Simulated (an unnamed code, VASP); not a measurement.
# B2SbP: results and run times by method

The system is a crystal of composition B2SbP. A run at the HSE06 level (8 atoms, 4×4×4 k mesh) finished in 87 s in the unnamed code, on 4 threads of an Arm Neoverse V2.

Cell: 8 atoms, space group I-42d, edges of 5.946 Å, angles of 131.3°, 131.3° and 71.3°, 14.50 Å³ per atom. Single points with forces, stress and bands on a path, computed with the unnamed code. Settings: no spin polarisation. Each one ran with 4 threads of an Arm Neoverse V2.

| Method | Basis | k mesh | Gap (eV) | Pressure (GPa) | Largest force (eV/Å) | Wall time | Notes |
| --- | --- | --- | --- | --- | --- | --- | --- |
| PBE | PAW, 420 eV | 8×8×8 | 0.93 | 1.3 | 0.073 | 11 s |  |
| r²SCAN | PAW, 500 eV | 8×8×8 | 1.08 | 0.0 | 0.000 | 13 s | also fields on a grid |
| HSE06 | PAW, 420 eV | 4×4×4 | 1.58 | −1.5 | 0.046 | 87 s |  |
| PBE0 | PAW, 420 eV | 4×4×4 | 2.25 | −1.6 | 0.060 | 85 s |  |

No ratio to PBE is drawn for r²SCAN, HSE06 or PBE0, since the runs differ in settings.

Starting cell: 8 atoms, space group I-42d, edges of 5.964 Å, angles of 131.3°, 131.3° and 71.3°, 14.64 Å³ per atom. Relaxation of cell and atoms, computed with VASP 6.6.1. Settings: plane waves to 550 eV with PAW (B, P, Sb); a 6×6×6 k mesh; no spin polarisation; r²SCAN. Result: relaxed volume 14.50 Å³/atom, gap 1.09 eV.

The HSE06 run was launched with `dft run input.yaml --threads 4 --pin off --max-ram 6451MiB --backend cpu --events-out ev --progress --plain --runs-dir out`.

Each time is the wall time of a single run on a host shared with other jobs, which makes it rough. The unnamed code was a development build of December 2026, and later builds may differ in speed. Gaps are read on the k mesh, which can miss the band edges. The results hold for the settings shown, and need not be converged.
